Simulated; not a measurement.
Sr7Ti8TaO24: results and run times by method

The system is a supercell of composition Sr7Ti8TaO24 with a charge of +1 per cell. A run at the HSE06 level (40 atoms, 1×1×1 shifted k mesh) needed 94 s, on 7 threads of an Arm Neoverse V2.

Starting cell: 40 atoms, edges of 7.783 Å, angles of 90°, 11.79 Å³ per atom. Relaxation of the atoms, run with an electronic-structure code. Further output: populations. Settings: plane waves to 420 eV with PAW; a 1×1×1 shifted k mesh; no spin polarisation; symmetry off. PBEsol took 63 s on 7 threads of an Arm Neoverse V2. Result: gap 0.34 eV.

Cell: 40 atoms, edges of 7.783 Å, angles of 90°, 11.79 Å³ per atom. Its atoms' positions may differ from those above. Single point with forces, populations and analysis of states, computed with an electronic-structure code. Settings: plane waves to 420 eV with PAW; a 1×1×1 shifted k mesh; no spin polarisation; symmetry off. HSE06 took 94 s on 7 threads of an Arm Neoverse V2. Result: gap 1.00 eV, largest force 0.682 eV/Å.

At one k point in this cell, the results of HSE06 may be off. The forces show that the atoms are well away from equilibrium.

The HSE06 run was launched with:
    dft run in.yaml --threads 7 --pin off --max-ram 13300MiB --runs-dir r --events-out ev --progress --plain

Each time is the wall time of a single run on a host shared with other jobs, which makes it rough. The program was a development build of December 2026, and later builds may differ in speed. Gaps lie between the cell's highest filled and lowest empty level on the k mesh. The 1×1×1 mesh is coarse, and a denser one would cost more. Results belong to these settings; their convergence is not shown here.
